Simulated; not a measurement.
# What r²SCAN and CCSD(T) cost for BGeSi3H11

BGeSi3H11 (SMILES B[SiH]([GeH3])[SiH2][SiH3]) has 16 atoms, and is taken here as neutral and with spin multiplicity 1. A run at the CCSD(T)/def2-SVP level (155 basis functions) needed 76 s, on 2 threads of an Intel Xeon at 2.5 GHz (Skylake/Cascade Lake). Every run below took under five minutes.

Neighbour distances include: Ge–Si 2.42 Å, Si–Si 2.36 to 2.37 Å, B–Si 2.00 Å, Ge–H 1.54 Å. Single points, run with an electronic-structure code. Hardware for each run: 2 threads of an Intel Xeon at 2.5 GHz (Skylake/Cascade Lake).

| Method | Basis | Energy (hartree) | Correlation energy (hartree) | Wall time | Notes |
| --- | --- | --- | --- | --- | --- |
| MP2 | def2-TZVPP (359 functions) | −2973.99838 | −0.74380 | 47 s | 25 frozen orbitals |
| CCSD(T) | def2-SVP (155 functions) | −2973.38881 | −0.73196 | 76 s | 25 frozen orbitals |

No ratio is drawn from the two times, since the runs differ in settings.

Another geometry was used too. Neighbour distances include: Ge–Si 2.37 Å, Si–Si 2.32 to 2.36 Å, B–Si 1.93 Å, Ge–H 1.51 Å. Single point, run with an electronic-structure code. Settings: def2-SVP (155 functions); no search from other starts. r²SCAN-D4 took 6.9 s on 2 threads of an Intel Xeon at 2.5 GHz (Skylake/Cascade Lake). Result: energy −2976.23215 hartree, HOMO–LUMO gap 3.99 eV.

The CCSD(T)/def2-SVP run was launched with `dft run input.yaml --threads 2 --pin off --max-ram 5220MiB --events-out events.jsonl --progress --plain --runs-dir runs`.

Each time is the wall time of a single run on a host shared with other jobs, which makes it rough. The program was a development build of December 2026, and later builds may differ in speed. Unless noted, its times include a search for a lower state from other starts. Results belong to these settings; their convergence is not shown here.
